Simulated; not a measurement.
# Timings for MgTi3Nb2Pb6O18: PBE and r²SCAN

The system is a periodic cell of composition MgTi3Nb2Pb6O18. A run at the r²SCAN level (30 atoms, 5×5×2 k mesh) took 2.8 min, on 1 thread of an Intel Xeon Platinum 8259CL (Cascade Lake). Every run below took under five minutes.

Cell: 30 atoms, space group P-3m1, edges of 5.688, 5.688 and 13.964 Å, angles of 90°, 90° and 120°, 13.04 Å³ per atom. Single points with forces, stress, populations and field gradients, run with an electronic-structure code. Settings: a 5×5×2 k mesh; no spin polarisation. Each one ran with 1 thread of an Intel Xeon Platinum 8259CL (Cascade Lake).

| Method | Basis | Gap (eV) | Pressure (GPa) | Largest force (eV/Å) | Wall time |
| --- | --- | --- | --- | --- | --- |
| PBE | PAW, 420 eV | 2.23 | −1.8 | 0.482 | 93 s |
| r²SCAN | PAW, 500 eV | 2.53 | −6.0 | 0.666 | 2.8 min |

No ratio is drawn from the two times, since the runs differ in settings.

The r²SCAN run was launched with `dft run input.yaml --threads 1 --pin off --max-ram 2560MiB --backend cpu --events-out ev --progress --plain --runs-dir out`.

Each time is the wall time of a single run on a shared host, where other jobs can slow it. The times of the program are those of a development build of December 2026. Gaps are read on the k mesh, which can miss the band edges. The results hold for the settings shown, and need not be converged.
